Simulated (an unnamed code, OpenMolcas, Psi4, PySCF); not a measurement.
How long does CCSD(T) take for GeH3F?

GeH3F has 5 atoms, and is taken here with a charge of +1 and with spin multiplicity 2. A run at the CCSD(T)/cc-pVTZ level (115 basis functions) took 69 s in the unnamed code, on 1 thread of an Arm Neoverse V2.

Neighbour distances: Ge–F 1.74 Å, Ge–H 1.53 Å. Single points, computed with the unnamed code. Settings: unrestricted.

Method    Basis                       Energy (hartree)  Correlation energy (hartree)  Wall time  Hardware                   Notes
PBE       aug-cc-pVDZ (86 functions)  −2177.79421       –                             26 s       1 thread, Arm Neoverse V2
SVWN5     aug-cc-pVDZ (86 functions)  −2174.39210       –                             13 s       1 thread, Arm Neoverse V2
r²SCAN    aug-cc-pVDZ (86 functions)  −2178.15119       –                             63 s       1 thread, Arm Neoverse V2
HF        aug-cc-pVDZ (86 functions)  −2176.10967       –                             16 s       1 thread, Arm Neoverse V2
B3LYP     aug-cc-pVDZ (86 functions)  −2178.24921       –                             58 s       1 thread, Arm Neoverse V2
HSE06     aug-cc-pVDZ (86 functions)  −2177.83527       –                             39 s       1 thread, Arm Neoverse V2
ωB97M-V   aug-cc-pVDZ (86 functions)  −2178.04050       –                             4.3 min    1 thread, Arm Neoverse V2
PBE-QIDH  aug-cc-pVDZ (86 functions)  −2177.42493       –                             50 s       1 thread, Arm Neoverse V2  10 frozen orbitals
MP2       aug-cc-pVDZ (86 functions)  −2176.43488       −0.32521                      25 s       1 thread, Arm Neoverse V2  10 frozen orbitals
RPA@PBE0  aug-cc-pVDZ (86 functions)  −2176.59205       −0.51240                      39 s       1 thread, Arm Neoverse V2  10 frozen orbitals
CCSD(T)   aug-cc-pVDZ (86 functions)  −2176.46925       −0.35958                      87 s       1 thread, Arm Neoverse V2  10 frozen orbitals
CCSD(T)   cc-pVTZ (115 functions)     −2176.68917       −0.48024                      69 s       1 thread, Arm Neoverse V2  10 frozen orbitals; no search from other starts
CCSDT     3-21G (38 functions)        −2165.78359       −0.19467                      56 s       1 thread, Arm Neoverse V2  10 frozen orbitals
CCSDT(Q)  3-21G (38 functions)        −2165.78430       −0.19538                      71 s       1 thread, Arm Neoverse V2  10 frozen orbitals
full CI   STO-3G (26 functions)       −2151.32678       –                             2.1 min    1 thread, Arm Neoverse V1  10 frozen orbitals

No ratio to PBE/aug-cc-pVDZ is drawn for the higher levels, because of different hardware or settings or searches for a lower state. MP2/aug-cc-pVDZ gives 90 % of the correlation energy of CCSD(T)/aug-cc-pVDZ. The T1 diagnostic reaches 0.095, so coupled cluster is less dependable here than usual.

The geometry is the same as above. Single points, run with Psi4 1.11. Settings: aug-cc-pVDZ (86 functions); unrestricted.

Method      Energy (hartree)  Correlation energy (hartree)  Hardware                                             Notes
r²SCAN      −2178.15101       –                             1 thread, Intel Xeon 6975P-C (Granite Rapids)
HF          −2176.10959       –                             1 thread, AMD EPYC 7R43 (Zen 3)                      also forces
ωB97M-V     −2178.04023       –                             1 thread, Intel Xeon 6975P-C (Granite Rapids)
DSD-PBEP86  −2177.15852       –                             1 thread, Intel Xeon Platinum 8259CL (Cascade Lake)  10 frozen orbitals; density fitting for correlation
MP2         −2176.43397       −0.32437                      1 thread, AMD EPYC 7R43 (Zen 3)                      10 frozen orbitals
MP3         −2176.44170       −0.33210                      1 thread, Intel Xeon 6975P-C (Granite Rapids)        10 frozen orbitals
CCSD(T)     −2176.46936       −0.35977                      1 thread, Intel Xeon 6975P-C (Granite Rapids)        10 frozen orbitals

No ratio to r²SCAN is drawn for the higher levels, since the runs differ in hardware or settings. MP2 gives 90 % of the correlation energy of CCSD(T). The T1 diagnostic reaches 0.051, so coupled cluster is less dependable here than usual.

The geometry is the same as above. Single points, run with PySCF 2.14.0. Settings: aug-cc-pVDZ (86 functions); unrestricted.

Method   Energy (hartree)  Correlation energy (hartree)  Hardware                   Notes
r²SCAN   −2178.15119       –                             1 thread, Arm Neoverse V2
PBE0     −2177.83826       –                             1 thread, Arm Neoverse V1
B2PLYP   −2177.71780       –                             1 thread, Arm Neoverse V1  10 frozen orbitals
CCSD(T)  −2176.46936       −0.35977                      1 thread, Arm Neoverse V2  10 frozen orbitals

The geometry is the same as above. Single points, computed with OpenMolcas 26.06. Settings: aug-cc-pVDZ (86 functions); unrestricted. Hardware for each run: 1 thread of an Arm Neoverse V2.

Method  Energy (hartree)
PBE     −2177.79338
r²SCAN  −2178.15107
HF      −2176.10967
PBE0    −2177.83860

The CCSD(T)/cc-pVTZ run was launched with:
    dft run molecule.yaml --threads 1 --pin off --max-ram 3480MiB --events-out events.jsonl --progress --plain --runs-dir runs

Each time is the wall time of a single run on a shared host, where other jobs can slow it. The unnamed code was a development build of December 2026, and later builds may differ in speed. Unless noted, its times include a search for a lower state from other starts. The results hold for the settings shown, and need not be converged.
